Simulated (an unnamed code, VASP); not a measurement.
# V3AgN: results and run times by method

The system is a crystal of composition V3AgN. A run at the r²SCAN level (5 atoms, 6×6×6 k mesh) took 43 s in the unnamed code, on 1 thread of an Intel Xeon Platinum 8488C (Sapphire Rapids), building on an earlier run.

Cell: 5 atoms, space group Pm-3m, edges of 3.990 Å, angles of 90°, 12.70 Å³ per atom. Single point, computed with VASP 6.6.1. Settings: plane waves to 600 eV with PAW (Ag, N, V_sv); a 9×9×9 k mesh; no spin polarisation; PBEsol. Result: no gap, pressure −9.5 GPa.

Another cell: 5 atoms, space group Pm-3m, edges of 4.079 Å, angles of 90°, 13.57 Å³ per atom. Single point with forces, stress, bands on a path, DOS, Bader charges, populations and fields on a grid, computed with the unnamed code. Settings: plane waves to 500 eV with PAW; a 6×6×6 k mesh; no spin polarisation; started from an earlier run. r²SCAN took 43 s on 1 thread of an Intel Xeon Platinum 8488C (Sapphire Rapids). Result: no gap, pressure −17.3 GPa.

The r²SCAN run was launched with `dft run input.yaml --threads 1 --pin off --max-ram 2560MiB --backend cpu --events-out ev --progress --plain --runs-dir out`.

Each time is the wall time of a single run on a host shared with other jobs, which makes it rough. The times of the unnamed code are those of a development build of December 2026. The results hold for the settings shown, and need not be converged.
